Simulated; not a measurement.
# What r²SCAN and CCSD(T) cost for AlPH4S

AlPH4S (SMILES [AlH2-]1[PH2+][S]1) has 7 atoms, and is taken here as neutral and with spin multiplicity 1. A run at the CCSD(T)/def2-TZVP level (135 basis functions) finished in 23 s, on 1 thread of an Intel Xeon at 2.5 GHz (Skylake/Cascade Lake). Every run below took under a minute.

Neighbour distances include: P–S 2.12 Å, Al–S 2.28 Å, Al–P 2.50 Å, P–H 1.42 Å. Single points, computed with an electronic-structure code. Each one ran with 1 thread of an Intel Xeon at 2.5 GHz (Skylake/Cascade Lake).
- PBE0 (def2-TZVPD, 168 functions; also forces): 15 s; energy −984.05511 hartree, HOMO–LUMO gap 6.35 eV, dipole 1.84 D
- CCSD(T) (def2-TZVP, 135 functions; 15 frozen orbitals): 23 s; energy −983.04948 hartree, correlation energy −0.47100 hartree

No cost ratio is given, since the runs differ in settings.

Another geometry was used too. Neighbour distances include: P–S 2.10 Å, Al–S 2.24 Å, Al–P 2.51 Å, P–H 1.39 Å. Single point, run with an electronic-structure code. Settings: def2-SVP (74 functions); no search from other starts. r²SCAN-D4 took 3.6 s on 1 thread of an Intel Xeon at 2.5 GHz (Skylake/Cascade Lake). Result: energy −984.01147 hartree.

The CCSD(T)/def2-TZVP run was launched with `dft run input.yaml --threads 1 --pin off --max-ram 2610MiB --events-out events.jsonl --progress --plain --runs-dir runs`.

Each time is the wall time of a single run on a host shared with other jobs, which makes it rough. The program was a development build of December 2026, and later builds may differ in speed. Unless noted, its times include a search for a lower state from other starts. The results hold for the settings shown, and need not be converged.
